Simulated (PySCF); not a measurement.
# SiP2NH7: results and run times by method

SiP2NH7 (SMILES N[SiH](P)P) has 11 atoms, and is taken here as neutral and with spin multiplicity 1. An NMR calculation at the B3LYP/pcSseg-2 level (263 basis functions) needed 46 s in PySCF, on 1 thread of an Arm Neoverse N1.

Neighbour distances include: Si–P 2.26 Å, Si–N 1.73 Å, P–H 1.43 Å, Si–H 1.50 Å. NMR calculations, run with PySCF 2.14.0 (with in-house routines). Settings: pcSseg-2 (263 functions); density fitting.
- B97-D: 57 s on 1 thread of an Arm Neoverse N1; mean H shielding 29.36 ppm, HOMO–LUMO gap 5.36 eV
- PBE: 62 s on 1 thread of an Arm Neoverse N1; mean H shielding 29.08 ppm, HOMO–LUMO gap 5.24 eV
- B3LYP: 46 s on 1 thread of an Arm Neoverse N1; mean H shielding 29.41 ppm, HOMO–LUMO gap 6.77 eV
- PBE0: 25 s on 1 thread of an Arm Neoverse V2; mean H shielding 29.22 ppm, HOMO–LUMO gap 7.24 eV

On like hardware and at like settings, B3LYP took about 0.75 times as long as PBE. A ratio under one can come from fewer iterations or a quieter host. No ratio to PBE is drawn for PBE0, since the runs differ in hardware.

Times are wall-clock times, each measured once on a shared host, where other jobs can slow it. The results hold for the settings shown, and need not be converged.
